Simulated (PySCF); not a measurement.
# What BLYP and PBE0 cost for C4H7N3OSi

C4H7N3OSi (SMILES CC(=O)c1cn([SiH3])nn1) has 16 atoms, and is taken here as neutral and with spin multiplicity 1. A TDDFT calculation at the PBE0/def2-SVPD level (243 basis functions) took 46 s in PySCF, on 1 thread of an Arm Neoverse V1.

Neighbour distances include: Si–N 1.77 Å, C–O 1.21 Å, N–N 1.26 to 1.35 Å, C–N 1.35 to 1.36 Å. TDDFT calculations with polarisability, computed with PySCF 2.14.0 (with in-house routines). Settings: def2-SVPD (243 functions); density fitting. Each run used 1 thread of an Arm Neoverse V1.

| Method | Lowest singlet excitation (eV) | HOMO–LUMO gap (eV) | Wall time | Notes |
| --- | --- | --- | --- | --- |
| BLYP | 3.52 | 3.38 | 53 s | 1 singlet |
| OPBE | 3.54 | 3.37 | 46 s | 3 singlets |
| PBE0 | 3.98 | 5.97 | 46 s | 6 singlets and 2 triplets |

No ratio to BLYP is drawn for PBE0, since the runs differ in settings.

Times are wall-clock times, each measured once on a host shared with other jobs, which makes it rough. The results hold for the settings shown, and need not be converged.
